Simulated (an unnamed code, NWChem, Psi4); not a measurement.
# AlH2SF at 20 levels of theory: results, times and hardware

AlH2SF (SMILES [F][AlH][SH]) has 5 atoms, and is taken here as neutral and with spin multiplicity 1.

Neighbour distances: Al–S 2.17 Å, Al–F 1.65 Å, S–H 1.35 Å, Al–H 1.57 Å. Single points, run with the unnamed code. Settings: STO-3G (25 functions). Each one ran with 1 thread of an AMD EPYC 9R45 (Zen 5).

| Method | Energy (hartree) | Correlation energy (hartree) | Wall time | Notes |
| --- | --- | --- | --- | --- |
| BLYP | −732.83747 | – | 0.50 s |  |
| revPBE | −732.78080 | – | 0.50 s |  |
| r²SCAN | −732.87473 | – | 1.0 s |  |
| HF | −731.45780 | – | 0.08 s |  |
| HSE06 | −732.60142 | – | 0.60 s |  |
| PBE0 | −732.61748 | – | 0.50 s |  |
| ωB97M-V | −733.00094 | – | 7.2 s |  |
| B2PLYP | −732.53372 | – | 0.62 s | 11 frozen orbitals |
| MP2 | −731.52539 | −0.06758 | 0.10 s | 11 frozen orbitals |
| RPA@PBE | −731.60023 | −0.17765 | 0.70 s | 11 frozen orbitals |
| CCSD(T) | −731.55034 | −0.09254 | 0.12 s | 11 frozen orbitals |
| CCSDT | −731.55091 | −0.09311 | 0.22 s | 11 frozen orbitals |
| CCSDT(Q) | −731.55111 | −0.09331 | 0.24 s | 11 frozen orbitals |
| CCSDTQ | −731.55101 | −0.09320 | 4.5 s | 11 frozen orbitals |
| full CI | −731.55098 | – | 9.0 s | 11 frozen orbitals |

With matching settings and hardware, ωB97M-V took about 6.9 times as long as r²SCAN, and full CI about 8.7 times. No ratio to r²SCAN is drawn for the other higher levels, because of different settings or a very short run. CCSDTQ lies 0.67 millihartree below CCSD(T).

The geometry is the same as above. Single points, run with NWChem 7.3.0.

| Method | Basis | Energy (hartree) | Correlation energy (hartree) | HOMO–LUMO gap (eV) | Dipole (D) | Hardware | Notes |
| --- | --- | --- | --- | --- | --- | --- | --- |
| PBE-D3(BJ) | 3-21G | −737.47679 | – | – | – | 1 thread, Intel Xeon Platinum 8259CL (Cascade Lake) |  |
| r²SCAN-D3(BJ) | STO-3G (25 functions) | −732.87558 | – | – | 1.08 | 1 thread, Intel Xeon 6975P-C (Granite Rapids) |  |
| B3LYP | 6-31G* (57 functions) | −741.77651 | – | 6.64 | 1.98 | 1 thread, Intel Xeon Platinum 8375C (Ice Lake) | Cartesian functions; also forces |
| B2PLYP | pcseg-1 (60 functions) | −741.38357 | – | – | – | 1 thread, Intel Xeon Platinum 8375C (Ice Lake) | 11 frozen orbitals |
| MP2 | pcseg-1 (60 functions) | −740.46094 | −0.37188 | – | – | 1 thread, AMD EPYC 7B13 (Zen 3) | 11 frozen orbitals |
| CCSD(T) | def2-SVP (60 functions) | −740.30101 | −0.41470 | – | – | 1 thread, Intel Xeon Platinum 8375C (Ice Lake) | 11 frozen orbitals |

No ratio to PBE-D3(BJ)/3-21G is drawn for the higher levels, since the runs differ in hardware and settings.

The geometry is the same as above. Single points, run with Psi4 1.11.

| Method | Basis | Energy (hartree) | Correlation energy (hartree) | HOMO–LUMO gap (eV) | Dipole (D) | Hardware | Notes |
| --- | --- | --- | --- | --- | --- | --- | --- |
| BP86 | 6-311G** (82 functions) | −741.87786 | – | 5.21 | 1.99 | 1 thread, Intel Xeon Platinum 8375C (Ice Lake) | also forces |
| HSE06 | def2-SVPD (90 functions) | −741.20358 | – | 6.32 | 1.99 | 1 thread, AMD EPYC 9R45 (Zen 5) | also forces |
| B2PLYP | pcseg-1 (60 functions) | −741.38362 | – | – | – | 1 thread, AMD EPYC 7B13 (Zen 3) | 11 frozen orbitals; density fitting for correlation |
| MP2 | pcseg-1 (60 functions) | −740.46094 | −0.37188 | – | – | 1 thread, Intel Xeon Platinum 8259CL (Cascade Lake) | 11 frozen orbitals |
| CCSD | 6-311+G** (94 functions) | −740.64156 | −0.43055 | – | – | 1 thread, Intel Xeon 6975P-C (Granite Rapids) | 11 frozen orbitals; Cholesky decomposition; Cholesky for correlation |

No ratio to BP86/6-311G** is drawn for the higher levels, since the runs differ in hardware and settings.

The CCSD(T)/def2-SVP run was launched with `nwchem mymol.nw > mymol.out`.

Each time is the wall time of a single run on a shared host, where other jobs can slow it. The unnamed code was a development build of December 2026, and later builds may differ in speed. Unless noted, its times include a search for a lower state from other starts. The results hold for the settings shown, and need not be converged.
